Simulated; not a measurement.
# What PBE and CCSDT(Q) cost for AlN2H

AlN2H has 4 atoms, and is taken here with a charge of +1 and with spin multiplicity 2. A run at the CCSDT(Q)/cc-pVDZ level (51 basis functions) finished in 5.6 min, on 1 thread of an Arm Neoverse V2.

Neighbour distances: Al–N 1.70 to 1.78 Å, N–H 1.01 Å. Single points, run with an electronic-structure code. Settings: unrestricted.

| Method | Basis | Energy (hartree) | Correlation energy (hartree) | Wall time | Hardware | Notes |
| --- | --- | --- | --- | --- | --- | --- |
| BLYP | cc-pVDZ (51 functions) | −352.03393 | – | 7.0 s | 1 thread, Arm Neoverse V2 |  |
| PBE | cc-pVDZ (51 functions) | −351.77991 | – | 7.0 s | 1 thread, Arm Neoverse V2 |  |
| r²SCAN | cc-pVDZ (51 functions) | −351.96678 | – | 24 s | 1 thread, Arm Neoverse V2 |  |
| HF | cc-pVDZ (51 functions) | −351.02338 | – | 3.3 s | 1 thread, Arm Neoverse V2 |  |
| B3LYP | cc-pVDZ (51 functions) | −352.06931 | – | 10 s | 1 thread, Arm Neoverse V2 |  |
| PBE0 | cc-pVDZ (51 functions) | −351.80942 | – | 9.0 s | 1 thread, Arm Neoverse V2 |  |
| ωB97M-V | cc-pVDZ (51 functions) | −352.00481 | – | 43 s | 1 thread, Arm Neoverse V2 |  |
| B2PLYP | cc-pVDZ (51 functions) | −351.83328 | – | 12 s | 1 thread, Arm Neoverse V2 | 7 frozen orbitals |
| MP2 | cc-pVDZ (51 functions) | −351.29779 | −0.27441 | 3.8 s | 1 thread, Arm Neoverse V2 | no frozen orbitals |
| RPA@PBE | cc-pVDZ (51 functions) | −351.47991 | −0.48985 | 9.0 s | 1 thread, Arm Neoverse V2 | 7 frozen orbitals |
| CCSD(T) | cc-pVDZ (51 functions) | −351.33126 | −0.30788 | 19 s | 1 thread, Arm Neoverse V2 | 7 frozen orbitals |
| CCSD(T) | def2-TZVPP (118 functions) | −351.45725 | −0.38116 | 25 s | 1 × NVIDIA H100 + 2 threads, AMD EPYC 7R13 (Zen 3) | 7 frozen orbitals |
| CCSDT(Q) | cc-pVDZ (51 functions) | −351.33368 | −0.31029 | 5.6 min | 1 thread, Arm Neoverse V2 | 7 frozen orbitals |

No ratio to PBE/cc-pVDZ is drawn for the higher levels, because of different hardware or settings or searches for a lower state. ⟨S²⟩ of the unrestricted determinant reaches 1.78, against 0.75 for a pure spin state. CCSDT(Q)/cc-pVDZ lies 2.42 millihartree below CCSD(T)/cc-pVDZ.

The CCSDT(Q)/cc-pVDZ run was launched with `dft run in.yaml --threads 1 --pin off --events-out ev --progress --plain --max-ram 2393MiB`.

Times are wall-clock times, each measured once on a shared host, where other jobs can slow it. Other jobs may have used the GPU too. The times of the program are those of a development build of December 2026. Unless noted, its times include a search for a lower state from other starts. Results belong to these settings; their convergence is not shown here.
